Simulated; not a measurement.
# How long does CCSD(T) take for BNH3S?

BNH3S has 6 atoms, and is taken here with a charge of −1 and with spin multiplicity 1. A run at the CCSD(T)/def2-TZVPPD level (176 basis functions) needed 45 s, on 2 threads of an Arm Neoverse N1. Every run below took under a minute.

Neighbour distances include: N–S 1.64 Å, B–S 1.72 Å, S–H 1.34 Å, N–H 1.02 Å. Single points, computed with an electronic-structure code. Settings: def2-TZVPPD (176 functions). Hardware for each run: 2 threads of an Arm Neoverse N1.

| Method | Energy (hartree) | Correlation energy (hartree) | HOMO–LUMO gap (eV) | Wall time | Notes |
| --- | --- | --- | --- | --- | --- |
| PBE-D4 | −479.26893 | – | – | 2.8 s |  |
| r²SCAN-D4 | −479.46131 | – | – | 6.0 s |  |
| B3LYP-D4 | −479.56422 | – | – | 3.8 s |  |
| PBE0-D4 | −479.29373 | – | 3.50 | 3.7 s |  |
| ωB97M-V | −479.46372 | – | – | 13 s |  |
| CCSD(T) | −478.87869 | −0.59261 | – | 45 s | 7 frozen orbitals |

With matching settings and hardware, r²SCAN-D4 took about 2.1 times as long as PBE-D4, ωB97M-V about 4.6 times and CCSD(T) about 16 times.

The CCSD(T) run was launched with `dft run in.yaml --threads 2 --pin off --events-out ev --progress --plain --max-ram 4352MiB`.

Times are wall-clock times, each measured once on a shared host, where other jobs can slow it. The program was a development build of December 2026, and later builds may differ in speed. Unless noted, its times include a search for a lower state from other starts. The results hold for the settings shown, and need not be converged.
